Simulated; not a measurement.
# What HF and r²SCAN cost for GaH4SeO2

GaH4SeO2 has 8 atoms, and is taken here with a charge of +1 and with spin multiplicity 1. A run at the r²SCAN-D4/def2-SVP level (112 basis functions) finished in 3.6 s, on 2 threads of an Arm Neoverse N1. Every run below took under ten seconds.

Neighbour distances: Se–O 1.68 Å, Ga–O 2.11 to 2.35 Å, Se–H 1.47 Å, O–H 0.97 Å. Single points, computed with an electronic-structure code. Hardware for each run: 2 threads of an Arm Neoverse N1.

| Method | Basis | Energy (hartree) | Wall time | Notes |
| --- | --- | --- | --- | --- |
| r²SCAN-D4 | def2-SVP (112 functions) | −4478.25183 | 3.6 s | no search from other starts |
| HF | STO-3G (50 functions) | −4424.11388 | 3.3 s |  |

No cost ratio is given, since the runs differ in settings.

The r²SCAN-D4/def2-SVP run was launched with `dft run input.yaml --threads 2 --pin off --max-ram 4350MiB --events-out events.jsonl --progress --plain --runs-dir runs`.

Each time is the wall time of a single run on a shared host, where other jobs can slow it. The program was a development build of December 2026, and later builds may differ in speed. Unless noted, its times include a search for a lower state from other starts. The results hold for the settings shown, and need not be converged.
